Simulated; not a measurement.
# Timings for C4H5NO: HF and r²SCAN

C4H5NO (SMILES C=NC=CC=O) has 11 atoms, and is taken here as neutral and with spin multiplicity 1. A run at the r²SCAN-D4/def2-SVP level (109 basis functions) took 1.2 s, on 2 threads of an Intel Xeon Platinum 8375C (Ice Lake). Every run below took under ten seconds.

Neighbour distances: C–O 1.21 Å, C–N 1.26 to 1.38 Å, C–C 1.34 to 1.46 Å, C–H 1.08 to 1.10 Å. Single points, computed with an electronic-structure code. Each run used 2 threads of an Intel Xeon Platinum 8375C (Ice Lake).

| Method | Basis | Energy (hartree) | Wall time | Notes |
| --- | --- | --- | --- | --- |
| r²SCAN-D4 | def2-SVP (109 functions) | −284.97271 | 1.2 s | no search from other starts |
| HF | STO-3G (35 functions) | −279.98925 | 0.18 s |  |

No ratio is drawn from the two times, since the runs differ in settings.

The r²SCAN-D4/def2-SVP run was launched with `dft run input.yaml --threads 2 --pin off --max-ram 4350MiB --events-out events.jsonl --progress --plain --runs-dir runs`.

Times are wall-clock times, each measured once on a host shared with other jobs, which makes it rough. The times of the program are those of a development build of December 2026. Unless noted, its times include a search for a lower state from other starts. The results hold for the settings shown, and need not be converged.
